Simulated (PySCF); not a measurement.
# What ωB97X and B3LYP cost for C6H17B2ClOS

C6H17B2ClOS (SMILES CC(CCl)OBC[BH2-][S+](C)C) has 28 atoms, and is taken here as neutral and with spin multiplicity 1. A run at the B3LYP-D3(BJ)/pcseg-1 level (247 basis functions) took 26 s in PySCF, on 1 thread of an Arm Neoverse V1.

Neighbour distances include: C–Cl 1.79 Å, C–S 1.80 Å, B–S 1.97 Å, C–O 1.41 Å. Single points, computed with PySCF 2.14.0 (with in-house routines). Settings: density fitting. Each one ran with 1 thread of an Arm Neoverse V1.

| Method | Basis | Energy (hartree) | HOMO–LUMO gap (eV) | Dipole (D) | Wall time | Notes |
| --- | --- | --- | --- | --- | --- | --- |
| B3LYP-D3(BJ) | pcseg-1 (247 functions) | −1222.24243 | 7.48 | 5.66 | 26 s | continuum solvent, acetonitrile |
| ωB97X-D3(BJ) | ma-def2-SVP (291 functions) | −1221.96462 | 11.42 | 5.48 | 42 s | continuum solvent, dichloromethane |

No ratio is drawn from the two times, since the runs differ in settings.

Each time is the wall time of a single run on a host shared with other jobs, which makes it rough. Results belong to these settings; their convergence is not shown here.
